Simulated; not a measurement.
# Si2H6Se at 11 levels of theory: results, times and hardware

Si2H6Se (SMILES [SiH3][SiH2][SeH]) has 9 atoms, and is taken here as neutral and with spin multiplicity 1. A run at the CCSD(T)/def2-TZVPP level (216 basis functions) finished in 1.9 min, on 2 threads of an Arm Neoverse V1.

Neighbour distances: Si–Se 2.29 Å, Si–Si 2.34 Å, Se–H 1.47 Å, Si–H 1.49 Å. Single points, run with an electronic-structure code. Each one ran with 2 threads of an Arm Neoverse V1.

| Method | Basis | Energy (hartree) | Correlation energy (hartree) | HOMO–LUMO gap (eV) | Dipole (D) | Wall time | Notes |
| --- | --- | --- | --- | --- | --- | --- | --- |
| BLYP-D4 | def2-TZVPP (216 functions) | −2984.21183 | – | 4.51 | – | 2.7 s |  |
| revPBE-D4 | def2-TZVPP (216 functions) | −2983.88049 | – | 4.55 | – | 3.0 s |  |
| B97M-V | def2-TZVPP (216 functions) | −2983.59504 | – | 5.04 | – | 14 s |  |
| r²SCAN-D4 | def2-TZVPP (216 functions) | −2984.11495 | – | 5.03 | 0.90 | 7.0 s | also forces |
| HSE06-D4 | def2-TZVPP (216 functions) | −2983.64338 | – | 5.68 | – | 5.5 s |  |
| PBE0-D4 | def2-TZVPP (216 functions) | −2983.65470 | – | 6.45 | – | 4.7 s |  |
| ωB97X-V | def2-TZVPP (216 functions) | −2983.86890 | – | 10.72 | – | 13 s |  |
| B2PLYP | def2-TZVPP (216 functions) | −2983.55091 | – | – | – | 7.5 s | 19 frozen orbitals |
| MP2 | def2-QZVPP (409 functions) | −2982.16342 | −0.85422 | – | – | 27 s | 19 frozen orbitals |
| RPA@PBE | def2-TZVPP (216 functions) | −2982.13615 | −0.94554 | – | – | 6.0 s | 19 frozen orbitals |
| CCSD(T) | def2-TZVPP (216 functions) | −2981.84671 | −0.60291 | – | – | 1.9 min | 19 frozen orbitals |

At the same numerical settings on the same kind of machine, B2PLYP/def2-TZVPP took about 2.8 times as long as BLYP-D4/def2-TZVPP, RPA@PBE/def2-TZVPP about 2.2 times and CCSD(T)/def2-TZVPP about 43 times. No ratio to BLYP-D4/def2-TZVPP is drawn for r²SCAN-D4/def2-TZVPP or MP2/def2-QZVPP, since the runs differ in settings.

The CCSD(T)/def2-TZVPP run was launched with `dft run in.yaml --threads 2 --pin off --events-out ev --progress --plain --max-ram 4352MiB`.

Each time is the wall time of a single run on a shared host, where other jobs can slow it. The program was a development build of December 2026, and later builds may differ in speed. Unless noted, its times include a search for a lower state from other starts. The results hold for the settings shown, and need not be converged.
